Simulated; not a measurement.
# The cost of calculations on CH4OSi

CH4OSi has 7 atoms, and is taken here as neutral and with spin multiplicity 1. A run at the CCSD(T)/def2-TZVPP level (160 basis functions) needed 8.0 s, on 4 threads of an Intel Xeon at 2.7 GHz. Every run below took under ten seconds.

Neighbour distances: Si–O 1.52 Å, Si–C 1.85 Å, Si–H 1.49 Å, C–H 1.09 Å. The geometry need not be a minimum. Single points, computed with an electronic-structure code.

| Method | Basis | Energy (hartree) | Correlation energy (hartree) | HOMO–LUMO gap (eV) | Wall time | Hardware | Notes |
| --- | --- | --- | --- | --- | --- | --- | --- |
| BLYP-D4 | def2-TZVPP (160 functions) | −405.27721 | – | – | 0.90 s | 4 threads, Intel Xeon at 2.7 GHz |  |
| PBE-D4 | def2-TZVPP (160 functions) | −405.01643 | – | – | 0.80 s | 4 threads, Intel Xeon at 2.7 GHz |  |
| B97M-V | def2-TZVPP (160 functions) | −405.20188 | – | – | 2.9 s | 4 threads, Intel Xeon at 2.7 GHz |  |
| r²SCAN-D4 | def2-TZVPP (160 functions) | −405.21003 | – | – | 1.5 s | 4 threads, Intel Xeon at 2.7 GHz |  |
| HF | STO-3G (23 functions) | −399.10648 | – | – | 0.10 s | 2 threads, Arm Neoverse V1 |  |
| B3LYP-D4 | def2-TZVPP (160 functions) | −405.33097 | – | – | 1.1 s | 4 threads, Intel Xeon at 2.7 GHz |  |
| PBE0-D4 | def2-TZVPP (160 functions) | −405.04457 | – | 6.40 | 1.4 s | 4 threads, Intel Xeon at 2.7 GHz |  |
| ωB97M-V | def2-TZVPP (160 functions) | −405.22996 | – | – | 2.7 s | 4 threads, Intel Xeon at 2.7 GHz |  |
| B2PLYP | def2-TZVPP (160 functions) | −405.09461 | – | – | 1.9 s | 4 threads, Intel Xeon at 2.7 GHz | 7 frozen orbitals |
| MP2 | def2-QZVPP (304 functions) | −404.64506 | −0.57358 | – | 5.5 s | 4 threads, Intel Xeon at 2.7 GHz | 7 frozen orbitals |
| RPA@PBE | def2-TZVPP (160 functions) | −404.89374 | −0.87800 | – | 2.7 s | 4 threads, Intel Xeon at 2.7 GHz | 7 frozen orbitals |
| CCSD(T) | def2-TZVPP (160 functions) | −404.63440 | −0.57785 | – | 8.0 s | 4 threads, Intel Xeon at 2.7 GHz | 7 frozen orbitals |

On like hardware and at like settings, B2PLYP/def2-TZVPP took about 0.64 times as long as B97M-V/def2-TZVPP, RPA@PBE/def2-TZVPP about as long and CCSD(T)/def2-TZVPP about 2.8 times. A ratio under one can come from fewer iterations or a quieter host. No ratio to B97M-V/def2-TZVPP is drawn for MP2/def2-QZVPP, since the runs differ in settings.

The CCSD(T)/def2-TZVPP run was launched with `dft run in.yaml --threads 4 --pin off --events-out ev --progress --plain --max-ram 9574MiB`.

Each time is the wall time of a single run on a host shared with other jobs, which makes it rough. The program was a development build of December 2026, and later builds may differ in speed. Unless noted, its times include a search for a lower state from other starts. Results belong to these settings; their convergence is not shown here.
